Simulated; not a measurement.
# What HF and r²SCAN cost for SiH2TeO2

SiH2TeO2 (SMILES O=[Si-](=O)[TeH2+]) has 6 atoms, and is taken here as neutral and with spin multiplicity 1. A run at the r²SCAN-D4/def2-SVP level (82 basis functions) took 1.1 s, on 2 threads of an Arm Neoverse V2. Every run below took under ten seconds.

Neighbour distances: Si–Te 2.97 Å, Si–O 1.50 Å, Te–H 1.63 Å. Single points, run with an electronic-structure code. Each run used 2 threads of an Arm Neoverse V2.
- r²SCAN-D4 (def2-SVP, 82 functions; no search from other starts; core potential): 1.1 s; energy −708.94721 hartree
- HF (STO-3G, 48 functions): 0.28 s; energy −6981.40311 hartree

No cost ratio is given, since the runs differ in settings.

The r²SCAN-D4/def2-SVP run was launched with `dft run input.yaml --threads 2 --pin off --max-ram 4350MiB --events-out events.jsonl --progress --plain --runs-dir runs`.

Times are wall-clock times, each measured once on a shared host, where other jobs can slow it. The program was a development build of December 2026, and later builds may differ in speed. Unless noted, its times include a search for a lower state from other starts. The results hold for the settings shown, and need not be converged.
